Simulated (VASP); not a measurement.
# SiPO4: results and run times by method

The system is a crystal of composition SiPO4. A run at the HSE06 level (6 atoms, 3×3×3 k mesh) took 20 min in VASP, with 1 MPI rank on an AMD EPYC (Zen 3).

Cell: 6 atoms, space group I-4, edges of 4.641, 4.641 and 4.839 Å, angles of 61.3°, 61.3° and 90°, 12.76 Å³ per atom. Single points with forces and stress, computed with VASP 6.6.1. Settings: no spin polarisation.
- PBE (plane waves to 600 eV with PAW (O, P, Si); 5×5×5 mesh): 30 s with 1 MPI rank on an Intel Xeon 6975P-C (Granite Rapids); no gap, pressure 30.0 GPa, largest force 4.569 eV/Å
- HSE06 (plane waves to 520 eV with PAW (O, P, Si); 3×3×3 mesh): 20 min with 1 MPI rank on an AMD EPYC (Zen 3); no gap, pressure 24.7 GPa, largest force 4.542 eV/Å

No ratio is drawn from the two times, since the runs differ in hardware and settings. The forces show that the atoms are well away from equilibrium. The time of HSE06 includes a first step with PBE, which took 23 s. A busy host probably lengthened the run of PBE.

Each step of the HSE06 run was launched with `mpirun -np 1 vasp_std > vasp.out`.

Times are wall-clock times, each measured once on a shared host, where other jobs can slow it. The 3×3×3 mesh is coarse, and a denser one would cost more. The results hold for the settings shown, and need not be converged.
